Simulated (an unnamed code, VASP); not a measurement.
# How long does HSE06 take for Ga4Sb3As?

The system is a crystal of composition Ga4Sb3As. A run at the HSE06 level (8 atoms, 6×6×2 k mesh) took 6.0 min in the unnamed code, on 4 threads of an Arm Neoverse V1.

Cell: 8 atoms, space group P3m1, edges of 4.249, 4.249 and 13.987 Å, angles of 90°, 90° and 120°, 27.33 Å³ per atom. Single points with forces, stress and bands on a path, computed with the unnamed code. Settings: no spin polarisation. Each one ran with 4 threads of an Arm Neoverse V1.

| Method | Basis | k mesh | Gap (eV) | Pressure (GPa) | Largest force (eV/Å) | Wall time | Notes |
| --- | --- | --- | --- | --- | --- | --- | --- |
| PBE | PAW, 420 eV | 12×12×2 | none | 2.0 | 0.056 | 38 s |  |
| r²SCAN | PAW, 500 eV | 12×12×2 | none | −0.1 | 0.083 | 45 s | also fields on a grid |
| HSE06 | PAW, 420 eV | 6×6×2 | none | 0.2 | 0.044 | 6.0 min |  |

No ratio to PBE is drawn for r²SCAN or HSE06, since the runs differ in settings.

Starting cell: 8 atoms, space group P3m1, edges of 4.307, 4.307 and 14.156 Å, angles of 90°, 90° and 120°, 28.42 Å³ per atom. Relaxation of cell and atoms, run with VASP 6.6.1. Settings: plane waves to 600 eV with PAW (As, Ga_d, Sb); a 6×6×2 k mesh; no spin polarisation; r²SCAN. Result: relaxed volume 27.35 Å³/atom, no gap.

The HSE06 run was launched with `dft run input.yaml --threads 4 --pin off --max-ram 6451MiB --backend cpu --events-out ev --progress --plain --runs-dir out`.

Each time is the wall time of a single run on a host shared with other jobs, which makes it rough. The times of the unnamed code are those of a development build of December 2026. The results hold for the settings shown, and need not be converged.
